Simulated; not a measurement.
# CH3OSi at 6 levels of theory: results, times and hardware

CH3OSi has 6 atoms, and is taken here with a charge of −1 and with spin multiplicity 1. A run at the CCSD(T)/def2-TZVPPD level (176 basis functions) finished in 33 s, on 2 threads of an Intel Xeon Platinum 8259CL (Cascade Lake). Every run below took under a minute.

Neighbour distances: C–O 1.15 Å, Si–H 1.53 to 1.55 Å. No bond of normal length joins CO and SiH3, which come within 2.70 Å. Single points, run with an electronic-structure code. Settings: def2-TZVPPD (176 functions). Each run used 2 threads of an Intel Xeon Platinum 8259CL (Cascade Lake).

| Method | Energy (hartree) | Correlation energy (hartree) | HOMO–LUMO gap (eV) | Wall time | Notes |
| --- | --- | --- | --- | --- | --- |
| PBE-D4 | −404.37556 | – | – | 1.6 s |  |
| r²SCAN-D4 | −404.56016 | – | – | 2.9 s |  |
| B3LYP-D4 | −404.68636 | – | – | 2.8 s |  |
| PBE0-D4 | −404.39598 | – | 3.88 | 2.6 s |  |
| ωB97M-V | −404.58778 | – | – | 6.5 s |  |
| CCSD(T) | −403.99002 | −0.57302 | – | 33 s | 7 frozen orbitals |

On like hardware and at like settings, r²SCAN-D4 took about 1.7 times as long as PBE-D4, ωB97M-V about 3.9 times and CCSD(T) about 20 times.

The CCSD(T) run was launched with `dft run in.yaml --threads 2 --pin off --events-out ev --progress --plain --max-ram 4352MiB`.

Each time is the wall time of a single run on a host shared with other jobs, which makes it rough. The times of the program are those of a development build of December 2026. Unless noted, its times include a search for a lower state from other starts. The results hold for the settings shown, and need not be converged.
